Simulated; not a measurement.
# What r²SCAN and MP2 cost for CH2AlFO

CH2AlFO (SMILES [CH]=[O+][AlH][F]) has 6 atoms, and is taken here with a charge of +1 and with spin multiplicity 2. A run at the MP2/def2-TZVPP level (163 basis functions) needed 5.7 s, on 1 thread of an Intel Xeon at 2.7 GHz. Every run below took under ten seconds.

Neighbour distances include: Al–F 1.64 Å, Al–O 1.92 Å, C–O 1.21 Å, Al–H 1.56 Å. Single points, run with an electronic-structure code. Settings: unrestricted. Each run used 1 thread of an Intel Xeon at 2.7 GHz.

| Method | Basis | Energy (hartree) | Correlation energy (hartree) | Wall time | Notes |
| --- | --- | --- | --- | --- | --- |
| PBE0 | def2-TZVPD (178 functions) | −456.28555 | – | 9.6 s | also forces |
| MP2 | def2-TZVPP (163 functions) | −455.79081 | −0.66285 | 5.7 s | 8 frozen orbitals |
| CCSD(T) | def2-SVP (70 functions) | −455.33118 | −0.55463 | 9.0 s | 8 frozen orbitals |

No ratio to PBE0/def2-TZVPD is drawn for MP2/def2-TZVPP or CCSD(T)/def2-SVP, since the runs differ in settings.

Another geometry was used too. Neighbour distances include: Al–F 1.62 Å, Al–O 1.84 Å, C–O 1.18 Å, Al–H 1.48 Å. Single point, run with an electronic-structure code. Settings: def2-SVP (70 functions); unrestricted; no search from other starts. r²SCAN-D4 took 2.3 s on 1 thread of an Intel Xeon at 2.7 GHz. Result: energy −456.14921 hartree.

The MP2/def2-TZVPP run was launched with `dft run input.yaml --threads 1 --pin off --max-ram 2610MiB --events-out events.jsonl --progress --plain --runs-dir runs`.

Each time is the wall time of a single run on a shared host, where other jobs can slow it. The program was a development build of December 2026, and later builds may differ in speed. Unless noted, its times include a search for a lower state from other starts. Results belong to these settings; their convergence is not shown here.
